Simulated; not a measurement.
How long does r²SCAN take for NaNH2SO?

NaNH2SO (SMILES N1[OH+][Na-][S]1) has 6 atoms, and is taken here as neutral and with spin multiplicity 1. A run at the r²SCAN-D4/def2-SVP level (71 basis functions) took 1.4 s, on 2 threads of an Arm Neoverse V1. Every run below took under ten seconds.

Neighbour distances include: Na–S 2.54 Å, N–S 1.72 Å, Na–O 2.72 Å, N–O 1.45 Å. Single points, computed with an electronic-structure code. Hardware for each run: 2 threads of an Arm Neoverse V1.

Method     Basis                    Energy (hartree)  Wall time  Notes
r²SCAN-D4  def2-SVP (71 functions)  −691.21301        1.4 s      no search from other starts
HF         STO-3G (30 functions)    −681.71543        0.10 s

No cost ratio is given, since the runs differ in settings.

The r²SCAN-D4/def2-SVP run was launched with:
    dft run input.yaml --threads 2 --pin off --max-ram 4350MiB --events-out events.jsonl --progress --plain --runs-dir runs

Times are wall-clock times, each measured once on a host shared with other jobs, which makes it rough. The program was a development build of December 2026, and later builds may differ in speed. Unless noted, its times include a search for a lower state from other starts. The results hold for the settings shown, and need not be converged.
